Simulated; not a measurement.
# Timings for C18H4F10S4: PBE, PBE0 and more

C18H4F10S4 (SMILES Fc1cc(-c2sc(C(F)(F)F)cc2F)sc1-c1cc(F)c(-c2cc(F)c(C(F)(F)F)s2)s1) has 36 atoms, and is taken here as neutral and with spin multiplicity 3, which need not be its ground state. A run at the PBE0-D4/def2-TZVP level (1040 basis functions) took 21 s, on one NVIDIA H100 GPU and 2 threads of an AMD EPYC 7R13 (Zen 3). Every run below took under a minute.

Neighbour distances: C–S 1.74 to 1.76 Å, C–F 1.33 to 1.36 Å, C–C 1.38 to 1.50 Å, C–H 1.10 Å. Single points, computed with an electronic-structure code. Settings: def2-TZVP (1040 functions); unrestricted; no search from other starts; density fitting. Each run used one NVIDIA H100 GPU and 2 threads of an AMD EPYC 7R13 (Zen 3).

| Method | Energy (hartree) | Wall time | Notes |
| --- | --- | --- | --- |
| PBE-D4 | −3277.83550 | 14 s | started from an earlier run |
| PBE0-D4 | −3277.94571 | 21 s |  |

No cost ratio is given, since the runs differ in settings.

Another geometry was used too. Neighbour distances: C–S 1.70 to 1.76 Å, C–F 1.31 to 1.44 Å, C–C 1.30 to 1.52 Å, C–H 1.03 to 1.13 Å. The geometry need not be a minimum. Single point with forces, run with an electronic-structure code. Settings: def2-SVP (484 functions); unrestricted; no search from other starts; density fitting. r²SCAN-D3(BJ) took 26 s on one NVIDIA H100 GPU and 2 threads of an AMD EPYC 7R13 (Zen 3). Result: energy −3276.76285 hartree, dipole 2.43 D.

The PBE0-D4/def2-TZVP run was launched with `dft run in.yaml --threads 2 --pin off --events-out ev --progress --plain --max-ram 32768MiB --backend cuda --devices 0, --max-vram 18GiB`.

Times are wall-clock times, each measured once on a shared host, where other jobs can slow it. Other jobs may have used the GPU too. The times of the program are those of a development build of December 2026. Results belong to these settings; their convergence is not shown here.
